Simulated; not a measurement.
What LDA and CCSD(T) cost for CH5BCl2Se

CH5BCl2Se has 10 atoms, and is taken here as neutral and with spin multiplicity 1. A run at the CCSD(T)/def2-TZVPP level (264 basis functions) finished in 4.8 min, on 4 threads of an Arm Neoverse V2. Every run below took under five minutes.

Neighbour distances: B–Cl 1.76 Å, B–C 1.55 Å, Se–H 1.47 Å, C–H 1.09 to 1.10 Å. No bond of normal length joins CH3BCl2 and H2Se, which come within 3.40 Å. Single points, computed with an electronic-structure code. Hardware for each run: 4 threads of an Arm Neoverse V2.

Method        Basis                       Energy (hartree)  Correlation energy (hartree)  HOMO–LUMO gap (eV)  Dipole (D)  Wall time  Notes
LDA           def2-TZVPP (264 functions)  −3380.98038       –                             4.01                –           1.9 s
revPBE-D4     def2-TZVPP (264 functions)  −3387.69513       –                             4.15                –           2.3 s
B97M-V        def2-TZVPP (264 functions)  −3387.40056       –                             4.91                –           10 s
r²SCAN-D4     def2-TZVPP (264 functions)  −3387.94751       –                             4.71                1.12        5.5 s      also forces
CAM-B3LYP-D4  def2-TZVPP (264 functions)  −3388.17547       –                             8.71                –           5.0 s
HSE06-D4      def2-TZVPP (264 functions)  −3387.37574       –                             5.45                –           4.8 s
PBE0-D4       def2-TZVPP (264 functions)  −3387.39330       –                             6.23                –           3.9 s
B2PLYP        def2-TZVPP (264 functions)  −3387.35286       –                             –                   –           6.5 s      21 frozen orbitals
MP2           def2-QZVPP (493 functions)  −3385.82857       −1.30688                      –                   –           25 s       21 frozen orbitals
RPA@PBE       def2-TZVPP (264 functions)  −3385.93445       −1.55027                      –                   –           5.5 s      21 frozen orbitals
CCSD(T)       def2-TZVPP (264 functions)  −3385.49198       −1.04581                      –                   –           4.8 min    21 frozen orbitals

At the same numerical settings on the same kind of machine, B2PLYP/def2-TZVPP took about 3.4 times as long as LDA/def2-TZVPP, RPA@PBE/def2-TZVPP about 2.9 times and CCSD(T)/def2-TZVPP about 150 times. No ratio to LDA/def2-TZVPP is drawn for r²SCAN-D4/def2-TZVPP or MP2/def2-QZVPP, since the runs differ in settings.

The CCSD(T)/def2-TZVPP run was launched with:
    dft run in.yaml --threads 4 --pin off --events-out ev --progress --plain --max-ram 10444MiB

Each time is the wall time of a single run on a shared host, where other jobs can slow it. The program was a development build of December 2026, and later builds may differ in speed. Unless noted, its times include a search for a lower state from other starts. The results hold for the settings shown, and need not be converged.
